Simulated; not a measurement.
The cost of calculations on KGaTe2

The system is a crystal of composition KGaTe2. A run at the HSE06 level (4 atoms, 4×4×4 k mesh) finished in 71 s, on 4 threads of an Arm Neoverse N1. Every run below took under five minutes.

Cell: 4 atoms, space group R-3m, edges of 8.569 Å, angles of 28.3°, 31.18 Å³ per atom. Single points with forces and stress, computed with an electronic-structure code. Settings: plane waves to 420 eV with PAW; no spin polarisation. Each one ran with 4 threads of an Arm Neoverse N1.

Method  k mesh  Gap (eV)  Pressure (GPa)  Largest force (eV/Å)  Wall time
PBE     6×6×6   none      0.9             0.130                 4.5 s
HSE06   4×4×4   0.44      −0.1            0.189                 71 s

No ratio is drawn from the two times, since the runs differ in settings.

The HSE06 run was launched with:
    dft run input.yaml --threads 4 --pin off --max-ram 3686MiB --backend cpu --events-out ev --progress --plain --runs-dir out

Times are wall-clock times, each measured once on a host shared with other jobs, which makes it rough. The times of the program are those of a development build of December 2026. Gaps are read on the k mesh, which can miss the band edges. Results belong to these settings; their convergence is not shown here.
